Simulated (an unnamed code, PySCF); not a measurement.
# C5H3N3S at 3 levels of theory: results, times and hardware

C5H3N3S (SMILES N#Cc1csnc1C=N) has 12 atoms, and is taken here as neutral and with spin multiplicity 1.

Neighbour distances include: N–S 1.62 Å, C–S 1.71 Å, C–N 1.15 to 1.31 Å, C–C 1.37 to 1.46 Å. Single points, run with the unnamed code. Hardware for each run: 4 threads of an Arm Neoverse V1.
- r²SCAN-D4 (def2-SVP, 145 functions; no search from other starts): 2.1 s; energy −754.11317 hartree
- HF (STO-3G, 52 functions): 0.24 s; energy −743.07431 hartree

No ratio is drawn from the two times, since the runs differ in settings.

Neighbour distances include: N–S 1.62 Å, C–S 1.71 Å, C–N 1.15 to 1.31 Å, C–C 1.37 to 1.46 Å. NMR calculation with field gradients, run with PySCF 2.14.0 (with in-house routines). Settings: pcSseg-1 (175 functions); density fitting; PBE0. Result: mean C shielding 41.6 ppm, mean H shielding 21.32 ppm, HOMO–LUMO gap 5.56 eV.

The r²SCAN-D4/def2-SVP run was launched with `dft run input.yaml --threads 4 --pin off --max-ram 7830MiB --events-out events.jsonl --progress --plain --runs-dir runs`.

Times are wall-clock times, each measured once on a shared host, where other jobs can slow it. The unnamed code was a development build of December 2026, and later builds may differ in speed. Unless noted, its times include a search for a lower state from other starts. Results belong to these settings; their convergence is not shown here.
